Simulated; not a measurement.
# What HF and r²SCAN cost for CH3GeMg

CH3GeMg has 6 atoms, and is taken here as neutral and with spin multiplicity 2. A run at the r²SCAN-D4/def2-SVP level (79 basis functions) took 5.4 s, on 1 thread of an Arm Neoverse V1. Every run below took under ten seconds.

Neighbour distances include: Mg–Ge 2.46 Å, Ge–C 1.90 Å, Mg–C 2.67 Å, Ge–H 1.70 Å. Single points, run with an electronic-structure code. Settings: unrestricted. Hardware for each run: 1 thread of an Arm Neoverse V1.
- r²SCAN-D4 (def2-SVP, 79 functions; no search from other starts): 5.4 s; energy −2316.49357 hartree
- HF (STO-3G, 35 functions): 0.32 s; energy −2287.88389 hartree

No cost ratio is given, since the runs differ in settings. ⟨S²⟩ of the unrestricted determinant reaches 1.18, against 0.75 for a pure spin state.

The r²SCAN-D4/def2-SVP run was launched with `dft run input.yaml --threads 1 --pin off --max-ram 2610MiB --events-out events.jsonl --progress --plain --runs-dir runs`.

Each time is the wall time of a single run on a shared host, where other jobs can slow it. The program was a development build of December 2026, and later builds may differ in speed. Unless noted, its times include a search for a lower state from other starts. The results hold for the settings shown, and need not be converged.
